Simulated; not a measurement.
# Timings for C2H4N: PBE, CCSD(T) and more

C2H4N has 7 atoms, and is taken here as neutral and with spin multiplicity 2. A run at the CCSD(T)/def2-TZVPP level (149 basis functions) needed 48 s, on 2 threads of an Arm Neoverse V1. Every run below took under a minute.

Neighbour distances: C–C 1.20 Å, N–H 1.03 Å, C–H 1.06 to 1.07 Å. No bond of normal length joins C2H2 and NH2, which come within 2.25 Å. Single points, run with an electronic-structure code. Settings: unrestricted. Each one ran with 2 threads of an Arm Neoverse V1.

| Method | Basis | Energy (hartree) | Correlation energy (hartree) | Wall time | Notes |
| --- | --- | --- | --- | --- | --- |
| BLYP-D4 | def2-TZVPP (149 functions) | −133.22695 | – | 2.2 s |  |
| PBE-D4 | def2-TZVPP (149 functions) | −133.08997 | – | 2.3 s |  |
| B97M-V | def2-TZVPP (149 functions) | −133.25602 | – | 6.5 s |  |
| r²SCAN-D4 | def2-TZVPP (149 functions) | −133.18463 | – | 3.4 s |  |
| B3LYP-D4 | def2-TZVPP (149 functions) | −133.27965 | – | 2.0 s |  |
| PBE0-D4 | def2-TZVPP (149 functions) | −133.10042 | – | 2.0 s |  |
| ωB97M-V | def2-TZVPP (149 functions) | −133.20449 | – | 6.0 s |  |
| PBE-QIDH | def2-TZVPP (149 functions) | −133.07728 | – | 3.6 s | 3 frozen orbitals |
| MP2 | def2-QZVPP (291 functions) | −132.97801 | −0.52762 | 12 s | 3 frozen orbitals |
| RPA@PBE | def2-TZVPP (149 functions) | −133.24740 | −0.82713 | 4.3 s | 3 frozen orbitals |
| CCSD(T) | def2-TZVPP (149 functions) | −132.98972 | −0.54533 | 48 s | 3 frozen orbitals |

No ratio to PBE-D4/def2-TZVPP is drawn for the higher levels, because of different settings or searches for a lower state.

The CCSD(T)/def2-TZVPP run was launched with `dft run in.yaml --threads 2 --pin off --events-out ev --progress --plain --max-ram 4352MiB`.

Each time is the wall time of a single run on a host shared with other jobs, which makes it rough. The times of the program are those of a development build of December 2026. Unless noted, its times include a search for a lower state from other starts. The results hold for the settings shown, and need not be converged.
